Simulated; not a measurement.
# The cost of calculations on C2H7NS2

C2H7NS2 (SMILES NC(S)CS) has 12 atoms, and is taken here as neutral and with spin multiplicity 1. A run at the CCSD(T)/def2-TZVPP level (275 basis functions) needed 4.2 min, on 4 threads of an Arm Neoverse V1.

Neighbour distances include: C–S 1.81 to 1.82 Å, C–N 1.44 Å, C–C 1.53 Å, S–H 1.34 Å. Single points, computed with an electronic-structure code. Hardware for each run: 4 threads of an Arm Neoverse V1.

| Method | Basis | Energy (hartree) | Correlation energy (hartree) | HOMO–LUMO gap (eV) | Dipole (D) | Wall time | Notes |
| --- | --- | --- | --- | --- | --- | --- | --- |
| BLYP-D4 | def2-TZVPP (275 functions) | −931.58145 | – | 4.68 | – | 2.9 s |  |
| revPBE-D4 | def2-TZVPP (275 functions) | −931.47872 | – | 4.78 | – | 3.0 s |  |
| B97M-V | def2-TZVPP (275 functions) | −931.42096 | – | 5.31 | – | 13 s |  |
| r²SCAN-D4 | def2-TZVPP (275 functions) | −931.49947 | – | 5.33 | 2.12 | 7.0 s | also forces |
| HSE06-D4 | def2-TZVPP (275 functions) | −931.18081 | – | 6.13 | – | 4.7 s |  |
| PBE0-D4 | def2-TZVPP (275 functions) | −931.20404 | – | 6.91 | – | 4.5 s |  |
| ωB97X-V | def2-TZVPP (275 functions) | −931.47358 | – | 11.34 | – | 11 s |  |
| PBE-QIDH | def2-TZVPP (275 functions) | −931.00646 | – | – | – | 8.0 s | 13 frozen orbitals |
| MP2 | def2-QZVPP (521 functions) | −930.40603 | −0.99088 | – | – | 34 s | 13 frozen orbitals |
| RPA@PBE | def2-TZVPP (275 functions) | −930.85730 | −1.52975 | – | – | 7.5 s | 13 frozen orbitals |
| CCSD(T) | def2-TZVPP (275 functions) | −930.40773 | −1.02173 | – | – | 4.2 min | 13 frozen orbitals |

At the same numerical settings on the same kind of machine, PBE-QIDH/def2-TZVPP took about 2.8 times as long as BLYP-D4/def2-TZVPP, RPA@PBE/def2-TZVPP about 2.6 times and CCSD(T)/def2-TZVPP about 89 times. No ratio to BLYP-D4/def2-TZVPP is drawn for r²SCAN-D4/def2-TZVPP or MP2/def2-QZVPP, since the runs differ in settings.

The CCSD(T)/def2-TZVPP run was launched with `dft run in.yaml --threads 4 --pin off --events-out ev --progress --plain --max-ram 10444MiB`.

Each time is the wall time of a single run on a shared host, where other jobs can slow it. The program was a development build of December 2026, and later builds may differ in speed. Unless noted, its times include a search for a lower state from other starts. Results belong to these settings; their convergence is not shown here.
